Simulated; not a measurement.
# How long does RPA@PBE take for FePt4?

FePt4 has 5 atoms, and is taken here with a charge of +1 and with spin multiplicity 2. A run at the RPA@PBE/def2-TZVP level (205 basis functions) took 28 s, on 4 threads of an Arm Neoverse V2, building on an earlier run. Every run below took under five minutes.

Neighbour distances: Pt–Pt 2.47 to 2.75 Å, Fe–Pt 2.39 to 2.56 Å. Single points, run with an electronic-structure code. Settings: def2-TZVP (205 functions); unrestricted; no search from other starts; core potential; started from an earlier run. Each run used 4 threads of an Arm Neoverse V2.

| Method | Energy (hartree) | Correlation energy (hartree) | Wall time | Notes |
| --- | --- | --- | --- | --- |
| PBE-D4 | −1740.90648 | – | 30 s | also forces |
| r²SCAN-D4 | −1741.11938 | – | 78 s |  |
| HSE06-D4 | −1740.63613 | – | 45 s |  |
| LC-ωPBE | −1740.67790 | – | 50 s |  |
| PBE0-D4 | −1740.64088 | – | 59 s |  |
| MP2 | −1738.07081 | −2.15811 | 45 s | 5 frozen orbitals |
| RPA@PBE | −1738.64981 | −3.14539 | 28 s | 5 frozen orbitals |

No ratio to PBE-D4 is drawn for the higher levels, since the runs differ in settings. ⟨S²⟩ of the unrestricted determinant reaches 4.10, against 0.75 for a pure spin state.

The RPA@PBE run was launched with `dft run in.yaml --threads 4 --pin off --events-out ev --progress --plain --max-ram 4787MiB`.

Times are wall-clock times, each measured once on a shared host, where other jobs can slow it. The program was a development build of December 2026, and later builds may differ in speed. Results belong to these settings; their convergence is not shown here.
